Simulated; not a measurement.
# How long does PBE0 take for In3Sb3?

In3Sb3 has 6 atoms, and is taken here with a charge of +1 and with spin multiplicity 2. A run at the PBE0-D4/def2-TZVP level (300 basis functions) finished in 60 s, on 4 threads of an Arm Neoverse V2, building on an earlier run. Every run below took under five minutes.

Neighbour distances: In–Sb 2.71 to 3.45 Å. Single points, computed with an electronic-structure code. Settings: def2-TZVP (300 functions); unrestricted; no search from other starts; core potential; started from an earlier run. Each one ran with 4 threads of an Arm Neoverse V2.

| Method | Energy (hartree) | Wall time | Notes |
| --- | --- | --- | --- |
| PBE-D4 | −1291.11136 | 13 s | also forces |
| r²SCAN-D4 | −1291.58289 | 31 s |  |
| PBE0-D4 | −1291.12144 | 60 s |  |

No ratio to PBE-D4 is drawn for r²SCAN-D4 or PBE0-D4, since the runs differ in settings. ⟨S²⟩ of the unrestricted determinant reaches 1.81, against 0.75 for a pure spin state.

The PBE0-D4 run was launched with `dft run in.yaml --threads 4 --pin off --events-out ev --progress --plain --max-ram 6963MiB`.

Each time is the wall time of a single run on a shared host, where other jobs can slow it. The times of the program are those of a development build of December 2026. The results hold for the settings shown, and need not be converged.
